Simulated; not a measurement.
C3H9BO: results and run times by method

C3H9BO has 14 atoms, and is taken here as neutral and with spin multiplicity 1. A run at the CCSD(T)/def2-TZVPP level (281 basis functions) needed 4.6 min, on 4 threads of an Arm Neoverse V1. Every run below took under five minutes.

Neighbour distances include: C–O 1.52 Å, B–O 1.67 Å, C–C 1.50 to 1.52 Å, B–C 1.55 Å. Single points, computed with an electronic-structure code. Each run used 4 threads of an Arm Neoverse V1.

Method     Basis                       Energy (hartree)  Correlation energy (hartree)  HOMO–LUMO gap (eV)  Dipole (D)  Wall time  Notes
PBE-D4     def2-TZVPP (281 functions)  −219.57822        –                             5.87                2.59        3.0 s      also forces
r²SCAN-D4  def2-TZVPP (281 functions)  −219.73616        –                             6.74                2.58        6.0 s      also forces
B3LYP-D4   def2-TZVPP (281 functions)  −219.89385        –                             7.62                2.53        5.5 s      also forces
PBE0-D4    def2-TZVPP (281 functions)  −219.60717        –                             8.17                –           3.3 s
ωB97X-V    def2-TZVPP (281 functions)  −219.80352        –                             12.56               –           9.0 s
B2PLYP     def2-TZVPP (281 functions)  −219.67207        –                             –                   –           7.0 s      5 frozen orbitals
MP2        def2-QZVPP (555 functions)  −219.39006        −0.93936                      –                   –           50 s       5 frozen orbitals
CCSD(T)    def2-TZVPP (281 functions)  −219.40427        −0.96380                      –                   –           4.6 min    5 frozen orbitals

With matching settings and hardware, r²SCAN-D4/def2-TZVPP took about 2.0 times as long as PBE-D4/def2-TZVPP, and B3LYP-D4/def2-TZVPP about 1.8 times. No ratio to PBE-D4/def2-TZVPP is drawn for the other higher levels, since the runs differ in settings.

The CCSD(T)/def2-TZVPP run was launched with:
    dft run in.yaml --threads 4 --pin off --events-out ev --progress --plain --max-ram 10444MiB

Each time is the wall time of a single run on a shared host, where other jobs can slow it. The times of the program are those of a development build of December 2026. Unless noted, its times include a search for a lower state from other starts. Results belong to these settings; their convergence is not shown here.
